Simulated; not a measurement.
# Timings for CH5O4Ta: BLYP, CCSD(T) and more

CH5O4Ta (SMILES C[O][Ta](=[O])([OH])[OH]) has 11 atoms, and is taken here as neutral and with spin multiplicity 1. A run at the CCSD(T)/def2-TZVPP level (281 basis functions) took 13 min, on 4 threads of an Arm Neoverse V2.

Neighbour distances: Ta–O 1.72 to 1.92 Å, C–O 1.40 Å, O–H 0.96 Å, C–H 1.09 Å. Single points, run with an electronic-structure code. Settings: core potential. Each run used 4 threads of an Arm Neoverse V2.

| Method | Basis | Energy (hartree) | Correlation energy (hartree) | HOMO–LUMO gap (eV) | Dipole (D) | Wall time | Notes |
| --- | --- | --- | --- | --- | --- | --- | --- |
| BLYP-D4 | def2-TZVPP (281 functions) | −399.38146 | – | 5.90 | – | 2.8 s |  |
| revPBE-D4 | def2-TZVPP (281 functions) | −399.40969 | – | 6.00 | – | 3.0 s |  |
| B97M-V | def2-TZVPP (281 functions) | −399.34251 | – | 6.53 | – | 15 s |  |
| r²SCAN-D4 | def2-TZVPP (281 functions) | −399.30046 | – | 6.61 | 2.88 | 7.5 s | also forces |
| BHLYP-D4 | def2-TZVPP (281 functions) | −399.13647 | – | 10.43 | – | 4.4 s |  |
| HSE06-D4 | def2-TZVPP (281 functions) | −399.03566 | – | 7.60 | – | 4.4 s |  |
| PBE0-D4 | def2-TZVPP (281 functions) | −399.05250 | – | 8.37 | – | 4.3 s |  |
| PBE-QIDH | def2-TZVPP (281 functions) | −398.91327 | – | – | – | 8.5 s | 5 frozen orbitals |
| MP2 | def2-QZVPP (516 functions) | −398.71153 | −1.68660 | – | – | 31 s | 5 frozen orbitals |
| RPA@PBE | def2-TZVPP (281 functions) | −399.21490 | −2.30566 | – | – | 11 s | 5 frozen orbitals |
| CCSD(T) | def2-TZVPP (281 functions) | −398.60621 | −1.59801 | – | – | 13 min | 5 frozen orbitals |

With matching settings and hardware, PBE-QIDH/def2-TZVPP took about 3.0 times as long as BLYP-D4/def2-TZVPP, RPA@PBE/def2-TZVPP about 3.9 times and CCSD(T)/def2-TZVPP about 270 times. No ratio to BLYP-D4/def2-TZVPP is drawn for r²SCAN-D4/def2-TZVPP or MP2/def2-QZVPP, since the runs differ in settings.

The CCSD(T)/def2-TZVPP run was launched with `dft run in.yaml --threads 4 --pin off --events-out ev --progress --plain --max-ram 11315MiB`.

Times are wall-clock times, each measured once on a shared host, where other jobs can slow it. The times of the program are those of a development build of December 2026. Unless noted, its times include a search for a lower state from other starts. Results belong to these settings; their convergence is not shown here.
